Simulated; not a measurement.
# GaNH8O at 12 levels of theory: results, times and hardware

GaNH8O has 11 atoms, and is taken here as neutral and with spin multiplicity 1. A run at the CCSD(T)/def2-TZVPP level (222 basis functions) finished in 1.7 min, on 4 threads of an Arm Neoverse V2. Every run below took under five minutes.

Neighbour distances: Ga–O 1.87 Å, Ga–H 1.57 to 1.79 Å, O–H 0.96 Å, N–H 1.01 to 1.04 Å. No bond of normal length joins GaH4O, NH3 and H, which come within 0.99 Å. The geometry comes from a search for a transition state. Single points, computed with an electronic-structure code. Each run used 4 threads of an Arm Neoverse V2.

| Method | Basis | Energy (hartree) | Correlation energy (hartree) | HOMO–LUMO gap (eV) | Wall time | Notes |
| --- | --- | --- | --- | --- | --- | --- |
| BLYP-D4 | def2-TZVPP (222 functions) | −2059.72073 | – | – | 1.7 s |  |
| PBE-D4 | def2-TZVPP (222 functions) | −2059.23841 | – | – | 1.6 s |  |
| B97M-V | def2-TZVPP (222 functions) | −2059.28513 | – | – | 7.5 s |  |
| r²SCAN-D4 | def2-TZVPP (222 functions) | −2059.60597 | – | – | 3.4 s |  |
| HF | STO-3G (36 functions) | −2032.99727 | – | – | 0.15 s |  |
| B3LYP-D4 | def2-TZVPP (222 functions) | −2059.75714 | – | – | 2.1 s |  |
| PBE0-D4 | def2-TZVPP (222 functions) | −2059.28251 | – | 7.54 | 2.3 s |  |
| ωB97M-V | def2-TZVPP (222 functions) | −2059.50277 | – | – | 7.0 s |  |
| PBE-QIDH | def2-TZVPP (222 functions) | −2058.92532 | – | – | 4.2 s | 11 frozen orbitals |
| MP2 | def2-QZVPP (443 functions) | −2058.33872 | −1.05629 | – | 19 s | 11 frozen orbitals |
| RPA@PBE | def2-TZVPP (222 functions) | −2058.41796 | −1.24244 | – | 4.7 s | 11 frozen orbitals |
| CCSD(T) | def2-TZVPP (222 functions) | −2058.05707 | −0.82210 | – | 1.7 min | 11 frozen orbitals |

With matching settings and hardware, PBE-QIDH/def2-TZVPP took about 2.6 times as long as PBE-D4/def2-TZVPP, RPA@PBE/def2-TZVPP about 2.9 times and CCSD(T)/def2-TZVPP about 65 times. No ratio to PBE-D4/def2-TZVPP is drawn for MP2/def2-QZVPP, since the runs differ in settings.

The CCSD(T)/def2-TZVPP run was launched with `dft run in.yaml --threads 4 --pin off --events-out ev --progress --plain --max-ram 9574MiB`.

Each time is the wall time of a single run on a host shared with other jobs, which makes it rough. The program was a development build of December 2026, and later builds may differ in speed. Unless noted, its times include a search for a lower state from other starts. Results belong to these settings; their convergence is not shown here.
